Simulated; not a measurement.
# What LDA and CCSD(T) cost for C2H3AlClFO

C2H3AlClFO (SMILES FC1(Cl)O[CH]1[AlH2]) has 9 atoms, and is taken here as neutral and with spin multiplicity 1. A run at the CCSD(T)/def2-TZVPP level (250 basis functions) finished in 90 s, on 4 threads of an Intel Xeon Platinum 8488C (Sapphire Rapids). Every run below took under five minutes.

Neighbour distances include: C–Cl 1.72 Å, Al–C 1.99 Å, C–F 1.43 Å, C–O 1.33 to 1.52 Å. Single points, run with an electronic-structure code. Hardware for each run: 4 threads of an Intel Xeon Platinum 8488C (Sapphire Rapids).

| Method | Basis | Energy (hartree) | Correlation energy (hartree) | HOMO–LUMO gap (eV) | Dipole (D) | Wall time | Notes |
| --- | --- | --- | --- | --- | --- | --- | --- |
| LDA | def2-TZVPP (250 functions) | −951.36626 | – | 4.87 | – | 1.0 s |  |
| revPBE-D4 | def2-TZVPP (250 functions) | −955.58492 | – | 5.05 | – | 1.5 s |  |
| B97M-V | def2-TZVPP (250 functions) | −955.54912 | – | 5.56 | – | 5.0 s |  |
| r²SCAN-D4 | def2-TZVPP (250 functions) | −955.59980 | – | 5.68 | 1.58 | 3.0 s | also forces |
| HF | cc-pVTZ (230 functions) | −953.24719 | – | – | 2.00 | 2.5 s | also forces |
| HSE06-D4 | def2-TZVPP (250 functions) | −955.22313 | – | 6.43 | – | 2.7 s |  |
| PBE0-D4 | def2-TZVPP (250 functions) | −955.24884 | – | 7.20 | – | 2.4 s |  |
| r²SCANh-D4 | def2-TZVPP (250 functions) | −955.58050 | – | 6.47 | – | 3.5 s |  |
| B2PLYP | def2-TZVPP (250 functions) | −955.35750 | – | – | – | 4.2 s | 14 frozen orbitals |
| MP2 | def2-QZVPP (458 functions) | −954.44274 | −1.16287 | – | – | 16 s | 14 frozen orbitals |
| RPA@PBE | def2-TZVPP (250 functions) | −954.87375 | −1.70344 | – | – | 3.6 s | 14 frozen orbitals |
| CCSD(T) | def2-TZVPP (250 functions) | −954.40232 | −1.15347 | – | – | 90 s | 14 frozen orbitals |

With matching settings and hardware, B2PLYP/def2-TZVPP took about 4.2 times as long as LDA/def2-TZVPP, RPA@PBE/def2-TZVPP about 3.6 times and CCSD(T)/def2-TZVPP about 90 times. No ratio to LDA/def2-TZVPP is drawn for r²SCAN-D4/def2-TZVPP or MP2/def2-QZVPP, since the runs differ in settings.

The CCSD(T)/def2-TZVPP run was launched with `dft run in.yaml --threads 4 --pin off --events-out ev --progress --plain --max-ram 10444MiB`.

Each time is the wall time of a single run on a host shared with other jobs, which makes it rough. The times of the program are those of a development build of December 2026. Unless noted, its times include a search for a lower state from other starts. Results belong to these settings; their convergence is not shown here.
